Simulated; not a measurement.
# Mg4Se3S at 4 levels of theory: results, times and hardware

The system is a crystal of composition Mg4Se3S. A run at the HSE06 level (8 atoms, 4×4×4 k mesh) needed 4.1 min, on 4 threads of an Arm Neoverse V1. Every run below took under five minutes.

Cell: 8 atoms, space group R3m, edges of 13.789 Å, angles of 17.3°, 25.36 Å³ per atom. Single points with forces, stress and bands on a path, run with an electronic-structure code. Settings: no spin polarisation. Each one ran with 4 threads of an Arm Neoverse V1.
- PBE (plane waves to 420 eV with PAW; 8×8×8 mesh): 27 s; gap 2.68 eV, pressure 1.1 GPa, largest force 0.038 eV/Å
- r²SCAN (plane waves to 500 eV with PAW; 8×8×8 mesh; also fields on a grid): 53 s; gap 3.35 eV, pressure 0.0 GPa, largest force 0.001 eV/Å
- HSE06 (plane waves to 420 eV with PAW; 4×4×4 mesh): 4.1 min; gap 3.66 eV, pressure 0.2 GPa, largest force 0.015 eV/Å
- PBE0 (plane waves to 420 eV with PAW; 4×4×4 mesh; also fields on a grid): 4.6 min; gap 4.32 eV, pressure 0.1 GPa, largest force 0.017 eV/Å

No ratio to PBE is drawn for r²SCAN, HSE06 or PBE0, since the runs differ in settings.

Starting cell: 8 atoms, space group R3m, edges of 13.896 Å, angles of 17.3°, 25.94 Å³ per atom. Relaxation of cell and atoms, computed with an electronic-structure code. Settings: plane waves to 500 eV with PAW; a 6×6×6 k mesh; no spin polarisation. r²SCAN took 70 s on 4 threads of an Arm Neoverse V1. Result: relaxed volume 25.36 Å³/atom, gap 3.35 eV.

The HSE06 run was launched with `dft run input.yaml --threads 4 --pin off --max-ram 5529MiB --backend cpu --events-out ev --progress --plain --runs-dir out`.

Times are wall-clock times, each measured once on a host shared with other jobs, which makes it rough. The program was a development build of December 2026, and later builds may differ in speed. Gaps are read on the k mesh, which can miss the band edges. Results belong to these settings; their convergence is not shown here.
